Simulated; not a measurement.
# How long does CCSD(T) take for TaSiH4O4Cl5?

TaSiH4O4Cl5 has 15 atoms, and is taken here as neutral and with spin multiplicity 1. A run at the CCSD(T)/def2-TZVPP level took 58 s, on one NVIDIA H100 GPU and 4 threads of an AMD EPYC 7R13 (Zen 3). Every run below took under a minute.

Neighbour distances: Ta–Cl 2.27 to 2.37 Å, Ta–O 2.23 Å, Si–O 1.62 to 1.73 Å, O–H 0.96 to 0.97 Å. Single points, computed with an electronic-structure code. Settings: def2-TZVPP; core potential. Hardware for each run: one NVIDIA H100 GPU and 4 threads of an AMD EPYC 7R13 (Zen 3).

| Method | Energy (hartree) | Dipole (D) | Wall time | Notes |
| --- | --- | --- | --- | --- |
| LDA | −2940.80689 | 2.59 | 3.3 s | also forces |
| PBE-D4 | −2950.26325 | 2.65 | 3.6 s | also forces |
| B97M-V | −2950.87117 | 2.73 | 4.2 s | also forces |
| r²SCAN-D4 | −2951.34754 | 2.74 | 3.9 s | also forces |
| B3LYP-D4 | −2951.75111 | 2.65 | 4.6 s | also forces |
| PBE0-D4 | −2950.42046 | 2.70 | 4.2 s | also forces |
| ωB97M-V | −2951.32202 | 2.69 | 7.5 s | also forces |
| B2PLYP | −2950.54040 | – | 6.6 s |  |
| MP2 | −2947.80600 | – | 4.0 s |  |
| CCSD(T) | −2947.96255 | – | 58 s |  |

No ratio to PBE-D4 is drawn for the higher levels, because of different settings or a GPU on a shared host.

Each time is the wall time of a single run on a host shared with other jobs, which makes it rough. Other jobs may have used the GPU too. The program was a development build of December 2026, and later builds may differ in speed. Unless noted, its times include a search for a lower state from other starts. Results belong to these settings; their convergence is not shown here.
